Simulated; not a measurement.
# How long does CCSD(T) take for C2H5OSi?

C2H5OSi has 9 atoms, and is taken here with a charge of +1 and with spin multiplicity 1. A run at the CCSD(T)/def2-TZVPP level (205 basis functions) needed 75 s, on 2 threads of an Arm Neoverse V1. Every run below took under five minutes.

Neighbour distances include: Si–O 1.79 Å, Si–C 1.82 Å, C–O 1.27 Å, C–C 1.44 Å. Single points, computed with an electronic-structure code. Settings: def2-TZVPP (205 functions). Each one ran with 2 threads of an Arm Neoverse V1.

| Method | Energy (hartree) | Correlation energy (hartree) | HOMO–LUMO gap (eV) | Wall time | Notes |
| --- | --- | --- | --- | --- | --- |
| PBE-D4 | −443.36426 | – | – | 2.5 s |  |
| r²SCAN-D4 | −443.58276 | – | – | 4.8 s |  |
| B3LYP-D4 | −443.72539 | – | – | 2.7 s |  |
| PBE0-D4 | −443.39689 | – | 6.46 | 3.1 s |  |
| ωB97M-V | −443.61133 | – | – | 10 s |  |
| CCSD(T) | −442.94238 | −0.71471 | – | 75 s | 8 frozen orbitals |

On like hardware and at like settings, r²SCAN-D4 took about 1.9 times as long as PBE-D4, ωB97M-V about 4.0 times and CCSD(T) about 30 times.

The CCSD(T) run was launched with `dft run in.yaml --threads 2 --pin off --events-out ev --progress --plain --max-ram 4352MiB`.

Times are wall-clock times, each measured once on a shared host, where other jobs can slow it. The program was a development build of December 2026, and later builds may differ in speed. Unless noted, its times include a search for a lower state from other starts. Results belong to these settings; their convergence is not shown here.
